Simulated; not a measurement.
# Timings for Si2PH7O: PBE, CCSD(T) and more

Si2PH7O (SMILES O[SiH2][SiH2]P) has 11 atoms, and is taken here as neutral and with spin multiplicity 1. A run at the CCSD(T)/def2-TZVPP level (255 basis functions) finished in 28 s, on 4 threads of an AMD EPYC 9R45 (Zen 5).

Neighbour distances include: Si–P 2.26 Å, Si–Si 2.34 Å, Si–O 1.66 Å, P–H 1.42 Å. Single points, run with an electronic-structure code. Hardware for each run: 4 threads of an AMD EPYC 9R45 (Zen 5).

| Method | Basis | Energy (hartree) | Correlation energy (hartree) | HOMO–LUMO gap (eV) | Dipole (D) | Wall time | Notes |
| --- | --- | --- | --- | --- | --- | --- | --- |
| PBE-D4 | def2-TZVPP (255 functions) | −999.33605 | – | 4.79 | 1.80 | 0.95 s | also forces |
| r²SCAN-D4 | def2-TZVPP (255 functions) | −999.76107 | – | 5.33 | 1.89 | 1.4 s | also forces |
| PBE0-D4 | def2-TZVPP (255 functions) | −999.42749 | – | 6.67 | – | 1.1 s |  |
| ωB97M-V | def2-TZVPP (255 functions) | −999.77098 | – | 10.34 | 1.85 | 3.7 s | also forces |
| ωB97X-V | def2-TZVPP (255 functions) | −999.70680 | – | 10.84 | – | 2.6 s |  |
| B2PLYP | def2-TZVPP (255 functions) | −999.45542 | – | – | – | 1.9 s | 16 frozen orbitals |
| MP2 | def2-QZVPP (477 functions) | −998.38772 | −0.70086 | – | – | 7.0 s | 16 frozen orbitals |
| CCSD(T) | def2-TZVPP (255 functions) | −998.39246 | −0.73727 | – | – | 28 s | 16 frozen orbitals |

At the same numerical settings on the same kind of machine, B2PLYP/def2-TZVPP took about 1.7 times as long as PBE0-D4/def2-TZVPP, and CCSD(T)/def2-TZVPP about 24 times. No ratio to PBE0-D4/def2-TZVPP is drawn for MP2/def2-QZVPP, since the runs differ in settings.

The CCSD(T)/def2-TZVPP run was launched with `dft run in.yaml --threads 4 --pin off --events-out ev --progress --plain --max-ram 10444MiB`.

Each time is the wall time of a single run on a host shared with other jobs, which makes it rough. The times of the program are those of a development build of December 2026. Unless noted, its times include a search for a lower state from other starts. Results belong to these settings; their convergence is not shown here.
